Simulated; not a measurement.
# What HF and r²SCAN cost for Si2H3OClF

Si2H3OClF has 8 atoms, and is taken here with a charge of +1 and with spin multiplicity 1. A run at the r²SCAN-D4/def2-SVP level (97 basis functions) needed 2.0 s, on 1 thread of an Intel Xeon Platinum 8488C (Sapphire Rapids). Every run below took under ten seconds.

Neighbour distances: Si–Cl 1.95 Å, Si–F 1.59 Å, Si–O 1.54 to 1.74 Å, Si–H 1.44 Å. No bond of normal length joins Si2HOClF, H and H, which come within 0.82 Å. Single points, computed with an electronic-structure code. Each run used 1 thread of an Intel Xeon Platinum 8488C (Sapphire Rapids).
- r²SCAN-D4 (def2-SVP, 97 functions; no search from other starts): 2.0 s; energy −1215.26709 hartree, HOMO–LUMO gap 4.59 eV
- HF (STO-3G, 40 functions): 0.26 s; energy −1199.31211 hartree

No cost ratio is given, since the runs differ in settings.

The r²SCAN-D4/def2-SVP run was launched with `dft run input.yaml --threads 1 --pin off --max-ram 2610MiB --events-out events.jsonl --progress --plain --runs-dir runs`.

Times are wall-clock times, each measured once on a shared host, where other jobs can slow it. The times of the program are those of a development build of December 2026. Unless noted, its times include a search for a lower state from other starts. The results hold for the settings shown, and need not be converged.
